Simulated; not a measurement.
# The cost of calculations on Zn2BSiH5

Zn2BSiH5 (SMILES [BH2][Zn][SiH2][ZnH]) has 9 atoms, and is taken here as neutral and with spin multiplicity 1. A run at the CCSD(T)/def2-TZVPP level (271 basis functions) took 5.5 s, on one NVIDIA H100 GPU and 2 threads of an AMD EPYC 7R13 (Zen 3). Every run below took under ten seconds.

Neighbour distances include: Zn–Si 2.37 to 2.38 Å, Zn–B 2.09 Å, Zn–H 1.56 Å, Si–H 1.50 Å. Single points, run with an electronic-structure code. Each one ran with one NVIDIA H100 GPU and 2 threads of an AMD EPYC 7R13 (Zen 3).

| Method | Basis | Energy (hartree) | Correlation energy (hartree) | HOMO–LUMO gap (eV) | Dipole (D) | Wall time | Notes |
| --- | --- | --- | --- | --- | --- | --- | --- |
| BLYP-D4 | def2-TZVPP (271 functions) | −3876.25555 | – | 1.90 | – | 2.0 s |  |
| revPBE-D4 | def2-TZVPP (271 functions) | −3875.80711 | – | 1.97 | – | 1.6 s |  |
| B97M-V | def2-TZVPP (271 functions) | −3875.32091 | – | 2.35 | – | 2.6 s |  |
| r²SCAN-D4 | def2-TZVPP (271 functions) | −3876.01739 | – | 2.43 | 0.88 | 2.6 s | also forces |
| HSE06-D4 | def2-TZVPP (271 functions) | −3875.42369 | – | 3.02 | – | 2.0 s |  |
| PBE0-D4 | def2-TZVPP (271 functions) | −3875.43656 | – | 3.78 | – | 1.6 s |  |
| r²SCANh-D4 | def2-TZVPP (271 functions) | −3875.98352 | – | 3.09 | – | 2.5 s |  |
| B2PLYP | def2-TZVPP (271 functions) | −3875.37562 | – | – | – | 3.8 s | 24 frozen orbitals |
| MP2 | def2-QZVPP (477 functions) | −3873.50824 | −1.33490 | – | – | 3.5 s | 24 frozen orbitals |
| RPA@PBE | def2-TZVPP (271 functions) | −3873.73132 | −1.74962 | – | – | 2.3 s | 24 frozen orbitals |
| CCSD(T) | def2-TZVPP (271 functions) | −3873.31681 | −1.23537 | – | – | 5.5 s | 24 frozen orbitals |

No ratio to BLYP-D4/def2-TZVPP is drawn for the higher levels, because of different settings or a GPU on a shared host.

The CCSD(T)/def2-TZVPP run was launched with `dft run in.yaml --threads 2 --pin off --events-out ev --progress --plain --max-ram 31744MiB --backend cuda --devices 0, --max-vram 18GiB`.

Each time is the wall time of a single run on a shared host, where other jobs can slow it. Other jobs may have used the GPU too. The times of the program are those of a development build of December 2026. Unless noted, its times include a search for a lower state from other starts. The results hold for the settings shown, and need not be converged.
